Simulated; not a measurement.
# BSi2H5O at 2 levels of theory: results, times and hardware

BSi2H5O (SMILES [BH2-]1[O+]=[SiH][SiH2]1) has 9 atoms, and is taken here as neutral and with spin multiplicity 1. A run at the r²SCAN-D4/def2-SVP level (89 basis functions) needed 1.5 s, on 2 threads of an Arm Neoverse V1. Every run below took under ten seconds.

Neighbour distances include: Si–Si 2.36 Å, Si–O 1.57 Å, B–Si 2.03 Å, B–O 1.58 Å. Single points, computed with an electronic-structure code. Each run used 2 threads of an Arm Neoverse V1.

| Method | Basis | Energy (hartree) | Wall time | Notes |
| --- | --- | --- | --- | --- |
| r²SCAN-D4 | def2-SVP (89 functions) | −681.66034 | 1.5 s | no search from other starts |
| HF | STO-3G (33 functions) | −672.29684 | 0.14 s |  |

No cost ratio is given, since the runs differ in settings.

The r²SCAN-D4/def2-SVP run was launched with `dft run input.yaml --threads 2 --pin off --max-ram 4350MiB --events-out events.jsonl --progress --plain --runs-dir runs`.

Times are wall-clock times, each measured once on a host shared with other jobs, which makes it rough. The program was a development build of December 2026, and later builds may differ in speed. Unless noted, its times include a search for a lower state from other starts. Results belong to these settings; their convergence is not shown here.
